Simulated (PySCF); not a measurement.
C10H16O3 at 2 levels of theory: results, times and hardware

C10H16O3 (SMILES CC(C=O)CC(C=O)CC(C)C=O) has 29 atoms, and is taken here as neutral and with spin multiplicity 1. An NMR calculation at the PBE0/6-31G* level (214 basis functions) took 47 s in PySCF, on 1 thread of an Arm Neoverse V2. Every run below took under five minutes.

Neighbour distances: C–O 1.20 Å, C–C 1.50 to 1.54 Å, C–H 1.09 to 1.11 Å. NMR calculations, run with PySCF 2.14.0 (with in-house routines). Settings: 6-31G* (214 functions); density fitting. Each run used 1 thread of an Arm Neoverse V2.

Method  Mean C shielding (ppm)  Mean H shielding (ppm)  HOMO–LUMO gap (eV)  Wall time
PBE     110.3                   29.04                   3.60                79 s
PBE0    114.3                   29.19                   6.43                47 s

On like hardware and at like settings, PBE0 took about 0.60 times as long as PBE. A ratio under one can come from fewer iterations or a quieter host.

Each time is the wall time of a single run on a shared host, where other jobs can slow it. The results hold for the settings shown, and need not be converged.
